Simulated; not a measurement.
# What HF and r²SCAN cost for In2N2H8

In2N2H8 has 12 atoms, and is taken here as neutral and with spin multiplicity 1. A run at the r²SCAN-D4/def2-SVP level (120 basis functions) took 3.3 s, on 2 threads of an Arm Neoverse V1. Every run below took under ten seconds.

Neighbour distances: In–In 3.42 Å, In–N 2.62 Å, N–H 1.02 Å. No bond of normal length joins In2NH3, NH3, H and H, which come within 2.07 Å. Single points, computed with an electronic-structure code. Hardware for each run: 2 threads of an Arm Neoverse V1.
- r²SCAN-D4 (def2-SVP, 120 functions; no search from other starts; core potential): 3.3 s; energy −494.53455 hartree, HOMO–LUMO gap 2.51 eV
- HF (STO-3G, 72 functions): 1.1 s; energy −11477.61033 hartree

No ratio is drawn from the two times, since the runs differ in settings.

The r²SCAN-D4/def2-SVP run was launched with `dft run input.yaml --threads 2 --pin off --max-ram 5220MiB --events-out events.jsonl --progress --plain --runs-dir runs`.

Times are wall-clock times, each measured once on a host shared with other jobs, which makes it rough. The program was a development build of December 2026, and later builds may differ in speed. Unless noted, its times include a search for a lower state from other starts. Results belong to these settings; their convergence is not shown here.
